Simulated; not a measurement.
What PBE and CCSD(T) cost for Si2HO

Si2HO has 4 atoms, and is taken here with a charge of +1 and with spin multiplicity 1. A run at the CCSD(T)/def2-TZVPP level (129 basis functions) finished in 3.0 s, on 2 threads of an Arm Neoverse V2. Every run below took under ten seconds.

Neighbour distances: Si–Si 2.42 Å, Si–O 1.64 to 1.70 Å, Si–H 1.49 Å. Single points, computed with an electronic-structure code. Settings: def2-TZVPP (129 functions). Each run used 2 threads of an Arm Neoverse V2.

Method     Energy (hartree)  Correlation energy (hartree)  HOMO–LUMO gap (eV)  Wall time  Notes
PBE-D4     −654.19100        –                             –                   0.85 s
r²SCAN-D4  −654.46157        –                             –                   1.8 s
B3LYP-D4   −654.60321        –                             –                   1.1 s
PBE0-D4    −654.23247        –                             4.44                1.1 s
ωB97M-V    −654.51306        –                             –                   3.5 s
CCSD(T)    −653.53836        −0.45380                      –                   3.0 s      11 frozen orbitals

At the same numerical settings on the same kind of machine, ωB97M-V took about 1.9 times as long as r²SCAN-D4, and CCSD(T) about 1.6 times.

The CCSD(T) run was launched with:
    dft run in.yaml --threads 2 --pin off --events-out ev --progress --plain --max-ram 4352MiB

Each time is the wall time of a single run on a shared host, where other jobs can slow it. The program was a development build of December 2026, and later builds may differ in speed. Unless noted, its times include a search for a lower state from other starts. Results belong to these settings; their convergence is not shown here.
